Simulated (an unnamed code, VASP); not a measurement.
# Timings for Cu8: r²SCAN

The system is a slab of composition Cu8. A relaxation of the atoms at the r²SCAN level (8 atoms, 14×14×1 k mesh) took 3.8 min in the unnamed code, on 2 threads of an Intel Xeon Platinum 8375C (Ice Lake).

Starting cell: 8 atoms, edges of 2.529, 2.529 and 27.519 Å, angles of 90°. Relaxation of the atoms, computed with the unnamed code. Settings: plane waves to 500 eV with PAW; a 14×14×1 k mesh; no spin polarisation. r²SCAN took 3.8 min on 2 threads of an Intel Xeon Platinum 8375C (Ice Lake). Result: no gap.

Another structure of this composition: 8 atoms, edges of 2.520, 2.520 and 29.412 Å, angles of 90°, 90° and 120°. Single point with forces and stress, run with VASP 6.6.1. Settings: plane waves to 520 eV with PAW (Cu); a 15×15×1 k mesh; no spin polarisation; symmetry off; PBE. Result: no gap, largest force 0.281 eV/Å.

The r²SCAN run was launched with `dft run input.yaml --threads 2 --pin off --max-ram 5120MiB --backend cpu --events-out ev --progress --plain --runs-dir out`.

Each time is the wall time of a single run on a host shared with other jobs, which makes it rough. The times of the unnamed code are those of a development build of December 2026. The results hold for the settings shown, and need not be converged.
